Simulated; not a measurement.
# What PBE and CCSD(T) cost for B2F

B2F has 3 atoms, and is taken here as neutral and with spin multiplicity 4, which need not be its ground state. A run at the CCSD(T)/def2-QZVPP level (171 basis functions) needed 8.5 s, on 4 threads of an Intel Xeon Platinum 8581C (Emerald Rapids). Every run below took under a minute.

Neighbour distances: B–F 1.28 Å, B–B 1.56 Å. Single points, computed with an electronic-structure code.

| Method | Basis | Energy (hartree) | Correlation energy (hartree) | Wall time | Hardware | Notes |
| --- | --- | --- | --- | --- | --- | --- |
| PBE | cc-pVDZ (42 functions) | −149.22936 | – | 1.1 s | 1 thread, Arm Neoverse N1 | unrestricted |
| r²SCAN | cc-pVDZ (42 functions) | −149.33858 | – | 3.0 s | 1 thread, Arm Neoverse N1 | unrestricted |
| HF | cc-pVDZ (42 functions) | −148.71640 | – | 0.36 s | 1 thread, Arm Neoverse N1 | unrestricted |
| B3LYP | cc-pVDZ (42 functions) | −149.40469 | – | 1.5 s | 1 thread, Arm Neoverse N1 | unrestricted |
| PBE0 | cc-pVDZ (42 functions) | −149.23945 | – | 1.5 s | 1 thread, Arm Neoverse N1 | unrestricted |
| ωB97M-V | cc-pVDZ (42 functions) | −149.35486 | – | 6.0 s | 1 thread, Arm Neoverse N1 | unrestricted |
| B2PLYP | cc-pVDZ (42 functions) | −149.27066 | – | 1.9 s | 1 thread, Arm Neoverse N1 | 3 frozen orbitals; unrestricted |
| RPA@PBE | cc-pVDZ (42 functions) | −149.16327 | −0.47037 | 1.4 s | 1 thread, Arm Neoverse N1 | 3 frozen orbitals; unrestricted |
| SC-NEVPT2(13,8) | cc-pVDZ (42 functions) | −148.95769 | – | 0.81 s | 1 thread, Arm Neoverse N1 | frozen core; restricted open-shell |
| CCSD(T) | cc-pVDZ (42 functions) | −149.02756 | −0.31115 | 1.8 s | 1 thread, Arm Neoverse N1 | 3 frozen orbitals; unrestricted |
| CCSD(T) | def2-TZVPP (93 functions) | −149.16792 | −0.39497 | 1.6 s | 1 × NVIDIA H100 + 2 threads, AMD EPYC 7R13 (Zen 3) | 3 frozen orbitals; unrestricted |
| CCSD(T) | def2-QZVPP (171 functions) | −149.20545 | −0.42601 | 8.5 s | 4 threads, Intel Xeon Platinum 8581C (Emerald Rapids) | 3 frozen orbitals; unrestricted |
| CCSDT(Q) | cc-pVDZ (42 functions) | −149.02926 | −0.31285 | 52 s | 1 thread, Arm Neoverse N1 | 3 frozen orbitals; unrestricted |

No ratio to PBE/cc-pVDZ is drawn for the higher levels, because of different hardware or settings or searches for a lower state. CCSDT(Q)/cc-pVDZ lies 1.70 millihartree below CCSD(T)/cc-pVDZ.

The CCSD(T)/def2-QZVPP run was launched with `dft run in.yaml --threads 4 --pin off --events-out ev --progress --plain --max-ram 9574MiB`.

Each time is the wall time of a single run on a shared host, where other jobs can slow it. Other jobs may have used the GPU too. The times of the program are those of a development build of December 2026. Unless noted, its times include a search for a lower state from other starts. Results belong to these settings; their convergence is not shown here.
